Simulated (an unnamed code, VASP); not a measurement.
# Timings for WZnO4: PBE, HSE06 and more

The system is a crystal of composition WZnO4. A run at the HSE06 level (12 atoms, 4×4×4 k mesh) needed 81 s in the unnamed code, on 8 threads of an Intel Xeon 6975P-C (Granite Rapids).

Cell: 12 atoms, space group P2/c, edges of 4.674, 5.725 and 4.912 Å, angles of 90°, 90.6° and 90°, 10.95 Å³ per atom. Single points with forces and stress, computed with the unnamed code. Settings: no spin polarisation.

| Method | Basis | k mesh | Gap (eV) | Pressure (GPa) | Largest force (eV/Å) | Wall time | Hardware | Notes |
| --- | --- | --- | --- | --- | --- | --- | --- | --- |
| PBE | PAW, 420 eV | 6×4×6 | 2.97 | 7.1 | 0.372 | 4.8 s | 8 threads, Intel Xeon 6975P-C (Granite Rapids) | also bands on a path and fields on a grid |
| r²SCAN | PAW, 500 eV | 4×4×4 | 3.31 | 0.0 | 0.004 | 22 s | 2 threads, Arm Neoverse V1 |  |
| HSE06 | PAW, 420 eV | 4×4×4 | 4.43 | −1.1 | 0.623 | 81 s | 8 threads, Intel Xeon 6975P-C (Granite Rapids) | also bands on a path and fields on a grid |
| PBE0 | PAW, 420 eV | 4×4×4 | 5.18 | −1.2 | 0.616 | 82 s | 8 threads, Intel Xeon 6975P-C (Granite Rapids) | also bands on a path |
| dielectric-dependent PBE hybrid | PAW, 420 eV | 4×4×4 | 4.63 | 0.7 | 0.389 | 1.7 min | 8 threads, Intel Xeon 6975P-C (Granite Rapids) | also bands on a path |

No ratio to PBE is drawn for the higher levels, since the runs differ in hardware or settings.

Starting cell: 12 atoms, space group P2/c, edges of 4.699, 5.729 and 4.937 Å, angles of 90°, 90.6° and 90°, 11.07 Å³ per atom. Relaxations of cell and atoms, computed with VASP 6.6.1. Settings: plane waves to 600 eV with PAW (O, W_sv, Zn); a 6×6×6 k mesh; no spin polarisation. Each one ran with 4 MPI ranks on an AMD EPYC 9R45 (Zen 5).

| Method | Relaxed volume (Å³/atom) | Gap (eV) |
| --- | --- | --- |
| PBEsol | 10.96 | 2.81 |
| r²SCAN | 11.01 | 3.24 |

The cell relaxes to 11.01 Å³ per atom with r²SCAN, against 10.96 with PBEsol.

The HSE06 run was launched with `dft run input.yaml --threads 8 --pin off --max-ram 20275MiB --backend cpu --events-out ev --progress --plain --runs-dir out`.

Times are wall-clock times, each measured once on a host shared with other jobs, which makes it rough. The unnamed code was a development build of December 2026, and later builds may differ in speed. Gaps are read on the k mesh, which can miss the band edges. Results belong to these settings; their convergence is not shown here.
